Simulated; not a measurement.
# How long does CCSD(T) take for C3H7FO2Si?

C3H7FO2Si (SMILES C[Si]1(F)COCO1) has 14 atoms, and is taken here as neutral and with spin multiplicity 1. A run at the CCSD(T)/def2-SVP level (137 basis functions) took 27 s, on 4 threads of an Arm Neoverse V1. Every run below took under a minute.

Neighbour distances include: Si–F 1.63 Å, Si–O 1.67 Å, Si–C 1.85 to 1.90 Å, C–O 1.41 to 1.43 Å. Single points, computed with an electronic-structure code. Hardware for each run: 4 threads of an Arm Neoverse V1.

| Method | Basis | Energy (hartree) | Correlation energy (hartree) | Wall time | Notes |
| --- | --- | --- | --- | --- | --- |
| MP2 | def2-TZVPP (326 functions) | −657.39927 | −1.34075 | 7.8 s | 11 frozen orbitals |
| CCSD(T) | def2-SVP (137 functions) | −656.63544 | −1.13426 | 27 s | 11 frozen orbitals |

No cost ratio is given, since the runs differ in settings.

Another geometry was used too. Neighbour distances include: Si–F 1.62 Å, Si–O 1.63 Å, Si–C 1.88 to 1.91 Å, C–O 1.39 to 1.43 Å. Single point, run with an electronic-structure code. Settings: def2-SVP (137 functions); no search from other starts. r²SCAN-D4 took 1.6 s on 4 threads of an Arm Neoverse V1. Result: energy −657.82805 hartree.

The CCSD(T)/def2-SVP run was launched with `dft run input.yaml --threads 4 --pin off --max-ram 7830MiB --events-out events.jsonl --progress --plain --runs-dir runs`.

Times are wall-clock times, each measured once on a shared host, where other jobs can slow it. The program was a development build of December 2026, and later builds may differ in speed. Unless noted, its times include a search for a lower state from other starts. Results belong to these settings; their convergence is not shown here.
